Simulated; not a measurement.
AlBGeH4: results and run times by method

AlBGeH4 has 7 atoms, and is taken here as neutral and with spin multiplicity 1. A run at the CCSD(T)/def2-TZVPP level (177 basis functions) needed 31 s, on 2 threads of an Arm Neoverse V2. Every run below took under a minute.

Neighbour distances include: Al–Ge 2.49 Å, B–Ge 1.92 Å, Al–B 2.00 Å, Ge–H 1.54 to 1.66 Å. Single points, computed with an electronic-structure code. Each run used 2 threads of an Arm Neoverse V2.

Method      Basis                       Energy (hartree)  Correlation energy (hartree)  HOMO–LUMO gap (eV)  Dipole (D)  Wall time  Notes
LDA         def2-TZVPP (177 functions)  −2342.11042       –                             3.27                –           1.2 s
revPBE-D4   def2-TZVPP (177 functions)  −2346.42740       –                             3.33                –           2.3 s
B97M-V      def2-TZVPP (177 functions)  −2346.20183       –                             3.58                –           9.0 s
r²SCAN-D4   def2-TZVPP (177 functions)  −2346.57693       –                             3.65                1.24        5.5 s      also forces
HSE06-D4    def2-TZVPP (177 functions)  −2346.21090       –                             4.06                –           2.9 s
PBE0-D4     def2-TZVPP (177 functions)  −2346.21873       –                             4.81                –           3.1 s
r²SCAN0-D4  def2-TZVPP (177 functions)  −2346.54988       –                             5.02                –           5.0 s
B2PLYP      def2-TZVPP (177 functions)  −2346.11008       –                             –                   –           4.6 s      15 frozen orbitals
MP2         def2-QZVPP (336 functions)  −2344.99633       −0.72623                      –                   –           15 s       15 frozen orbitals
RPA@PBE     def2-TZVPP (177 functions)  −2344.94272       −0.77273                      –                   –           5.5 s      15 frozen orbitals
CCSD(T)     def2-TZVPP (177 functions)  −2344.71902       −0.49858                      –                   –           31 s       15 frozen orbitals

With matching settings and hardware, B2PLYP/def2-TZVPP took about 3.6 times as long as LDA/def2-TZVPP, RPA@PBE/def2-TZVPP about 4.4 times and CCSD(T)/def2-TZVPP about 25 times. No ratio to LDA/def2-TZVPP is drawn for r²SCAN-D4/def2-TZVPP or MP2/def2-QZVPP, since the runs differ in settings.

The CCSD(T)/def2-TZVPP run was launched with:
    dft run in.yaml --threads 2 --pin off --events-out ev --progress --plain --max-ram 4352MiB

Times are wall-clock times, each measured once on a host shared with other jobs, which makes it rough. The times of the program are those of a development build of December 2026. Unless noted, its times include a search for a lower state from other starts. The results hold for the settings shown, and need not be converged.
